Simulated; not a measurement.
# Timings for Mg2GeN3: PBE and r²SCAN

The system is a crystal of composition Mg2GeN3. A run at the r²SCAN level (6 atoms, 12×12×12 k mesh) took 52 s, on 1 thread of an Intel Xeon 6975P-C (Granite Rapids). Every run below took under five minutes.

Cell: 6 atoms, space group Imm2, edges of 5.767 Å, angles of 149.5°, 60.8° and 128.7°, 12.53 Å³ per atom. Single points with forces and stress, computed with an electronic-structure code. Settings: a 12×12×12 k mesh; no spin polarisation. Hardware for each run: 1 thread of an Intel Xeon 6975P-C (Granite Rapids).
- PBE (plane waves to 420 eV with PAW; also bands on a path, DOS, Bader charges, populations and fields on a grid): 2.5 min; no gap, pressure 0.0 GPa, largest force 0.002 eV/Å
- r²SCAN (plane waves to 500 eV with PAW): 52 s; no gap, pressure −4.1 GPa, largest force 0.299 eV/Å

No cost ratio is given, since the runs differ in settings.

The r²SCAN run was launched with `dft run input.yaml --threads 1 --pin off --max-ram 2560MiB --backend cpu --events-out ev --progress --plain --runs-dir out`.

Times are wall-clock times, each measured once on a host shared with other jobs, which makes it rough. The program was a development build of December 2026, and later builds may differ in speed. Results belong to these settings; their convergence is not shown here.
